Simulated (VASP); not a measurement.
# Hf7CoHO16 at 2 levels of theory: results, times and hardware

The system is a supercell of composition Hf7CoHO16 with a charge of −1 per cell. A run at the r²SCAN level (25 atoms, 1×1×1 shifted k mesh) finished in 19 min in VASP, with 1 MPI rank on an Intel Xeon.

Cell: 25 atoms, edges of 7.471, 6.784 and 7.336 Å, angles of 63.8°, 65.7° and 61.7°, 11.36 Å³ per atom. Single points with forces, stress, populations and fields on a grid, run with VASP 6.6.1. Settings: a 1×1×1 shifted k mesh; spin-polarised; symmetry off; total moment held. Each one ran with 1 MPI rank on an Intel Xeon.
- PBE (plane waves to 520 eV with PAW (Co, H, Hf_pv, O)): 6.4 min; largest force 0.217 eV/Å, net moment 1.00 μB
- r²SCAN (plane waves to 580 eV with PAW (Co, H, Hf_pv, O)): 19 min; largest force 0.398 eV/Å, net moment 1.00 μB

No ratio is drawn from the two times, since the runs differ in settings. The time of r²SCAN includes a first step with PBE, which took 7.0 min.

Each step of the r²SCAN run was launched with `mpirun -np 1 vasp_std > vasp.out`.

Times are wall-clock times, each measured once on a shared host, where other jobs can slow it. The 1×1×1 mesh is coarse, and a denser one would cost more. The results hold for the settings shown, and need not be converged.
